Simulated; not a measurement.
# How long does CCSD(T) take for CH4NS?

CH4NS has 7 atoms, and is taken here as neutral and with spin multiplicity 2. A run at the CCSD(T)/def2-TZVPP level (160 basis functions) took 40 s, on 2 threads of an Arm Neoverse V1. Every run below took under a minute.

Neighbour distances: N–S 1.82 Å, C–N 1.43 Å, N–H 1.02 Å, C–H 1.08 Å. Single points, computed with an electronic-structure code. Settings: def2-TZVPP (160 functions); unrestricted. Hardware for each run: 2 threads of an Arm Neoverse V1.

| Method | Energy (hartree) | Correlation energy (hartree) | Wall time | Notes |
| --- | --- | --- | --- | --- |
| PBE-D4 | −493.11196 | – | 6.5 s |  |
| r²SCAN-D4 | −493.31536 | – | 6.0 s |  |
| B3LYP-D4 | −493.42655 | – | 3.7 s |  |
| PBE0-D4 | −493.14858 | – | 3.9 s |  |
| ωB97M-V | −493.32592 | – | 12 s |  |
| CCSD(T) | −492.72598 | −0.59477 | 40 s | 7 frozen orbitals |

No ratio to PBE-D4 is drawn for the higher levels, because of different settings or searches for a lower state.

The CCSD(T) run was launched with `dft run in.yaml --threads 2 --pin off --events-out ev --progress --plain --max-ram 4352MiB`.

Times are wall-clock times, each measured once on a host shared with other jobs, which makes it rough. The program was a development build of December 2026, and later builds may differ in speed. Unless noted, its times include a search for a lower state from other starts. Results belong to these settings; their convergence is not shown here.
